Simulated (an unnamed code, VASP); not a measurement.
# Na2GeH4: results and run times by method

The system is a crystal of composition Na2GeH4. A relaxation of cell and atoms at the r²SCAN+rVV10 level (7 atoms, 8×8×8 k mesh) finished in 52 s in the unnamed code, on 4 threads of an Arm Neoverse V1.

Starting cell: 7 atoms, space group I4/mmm, edges of 6.663 Å, angles of 146.6°, 146.6° and 48°, 12.78 Å³ per atom. Relaxation of cell and atoms, computed with the unnamed code. Further output: fields on a grid. Settings: plane waves to 500 eV with PAW; an 8×8×8 k mesh; no spin polarisation. r²SCAN+rVV10 took 52 s on 4 threads of an Arm Neoverse V1. Result: relaxed volume 12.60 Å³/atom, no gap.

The cell is the same as at the start above. Single point with forces, stress and fields on a grid, computed with VASP 6.6.1. Settings: plane waves to 500 eV with PAW (Ge_d, H, Na_pv); an 8×8×8 k mesh; no spin polarisation; PBEsol. Result: no gap, pressure −0.1 GPa.

The r²SCAN+rVV10 run was launched with `dft run input.yaml --threads 4 --pin off --max-ram 4608MiB --backend cpu --events-out ev --progress --plain --runs-dir out`.

Times are wall-clock times, each measured once on a host shared with other jobs, which makes it rough. The times of the unnamed code are those of a development build of December 2026. The results hold for the settings shown, and need not be converged.
